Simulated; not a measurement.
# What HF and r²SCAN cost for C3H11NO2Si

C3H11NO2Si (SMILES CCO[SiH](O)NC) has 18 atoms, and is taken here as neutral and with spin multiplicity 1. A run at the r²SCAN-D4/def2-SVP level (157 basis functions) finished in 2.6 s, on 4 threads of an Arm Neoverse V1. Every run below took under ten seconds.

Neighbour distances include: Si–O 1.62 to 1.63 Å, Si–N 1.72 Å, C–O 1.40 Å, C–N 1.44 Å. Single points, computed with an electronic-structure code. Hardware for each run: 4 threads of an Arm Neoverse V1.
- r²SCAN-D4 (def2-SVP, 157 functions; no search from other starts): 2.6 s; energy −615.18819 hartree
- HF (STO-3G, 50 functions): 0.22 s; energy −605.71077 hartree

No ratio is drawn from the two times, since the runs differ in settings.

The r²SCAN-D4/def2-SVP run was launched with `dft run input.yaml --threads 4 --pin off --max-ram 7830MiB --events-out events.jsonl --progress --plain --runs-dir runs`.

Times are wall-clock times, each measured once on a host shared with other jobs, which makes it rough. The times of the program are those of a development build of December 2026. Unless noted, its times include a search for a lower state from other starts. Results belong to these settings; their convergence is not shown here.
